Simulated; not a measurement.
# How long does r²SCAN take for Te4O?

The system is a crystal of composition Te4O. A run at the r²SCAN level (10 atoms, 8×8×2 k mesh) needed 40 s, on 1 thread of an Intel Xeon 6975P-C (Granite Rapids). Every run below took under a minute.

Cell: 10 atoms, space group P4/nmm, edges of 3.949, 3.949 and 18.605 Å, angles of 90°, 29.01 Å³ per atom. Single points with forces and stress, computed with an electronic-structure code. Settings: no spin polarisation. Each one ran with 1 thread of an Intel Xeon 6975P-C (Granite Rapids).
- PBE (plane waves to 420 eV with PAW; 6×6×2 mesh): 14 s; no gap, pressure 0.0 GPa, largest force 0.131 eV/Å
- r²SCAN (plane waves to 500 eV with PAW; 8×8×2 mesh): 40 s; no gap, pressure −1.2 GPa, largest force 0.156 eV/Å

No ratio is drawn from the two times, since the runs differ in settings.

The r²SCAN run was launched with `dft run input.yaml --threads 1 --pin off --max-ram 2560MiB --backend cpu --events-out ev --progress --plain --runs-dir out`.

Each time is the wall time of a single run on a shared host, where other jobs can slow it. The times of the program are those of a development build of December 2026. Results belong to these settings; their convergence is not shown here.
